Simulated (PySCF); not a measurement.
# How long does PBE0 take for C5H9F3P2?

C5H9F3P2 (SMILES FC(F)(F)P(CP)C1CC1) has 19 atoms, and is taken here as neutral and with spin multiplicity 1. An NMR calculation at the PBE0/pcSseg-1 level (229 basis functions) finished in 34 s in PySCF, on 1 thread of an Intel Xeon 6975P-C (Granite Rapids). Every run below took under a minute.

Neighbour distances include: C–P 1.82 to 1.89 Å, C–F 1.34 Å, C–C 1.49 to 1.51 Å, P–H 1.43 Å. NMR calculations, run with PySCF 2.14.0 (with in-house routines). Settings: pcSseg-1 (229 functions); density fitting. Each one ran with 1 thread of an Intel Xeon 6975P-C (Granite Rapids).

| Method | Mean C shielding (ppm) | Mean H shielding (ppm) | HOMO–LUMO gap (eV) | Wall time | Notes |
| --- | --- | --- | --- | --- | --- |
| PBE0 | 151.9 | 29.66 | 7.63 | 34 s | continuum solvent, dimethylsulfoxide |
| mPW1PW91 | 150.6 | 29.88 | 7.58 | 33 s |  |

No cost ratio is given, since the runs differ in settings.

Times are wall-clock times, each measured once on a shared host, where other jobs can slow it. The results hold for the settings shown, and need not be converged.
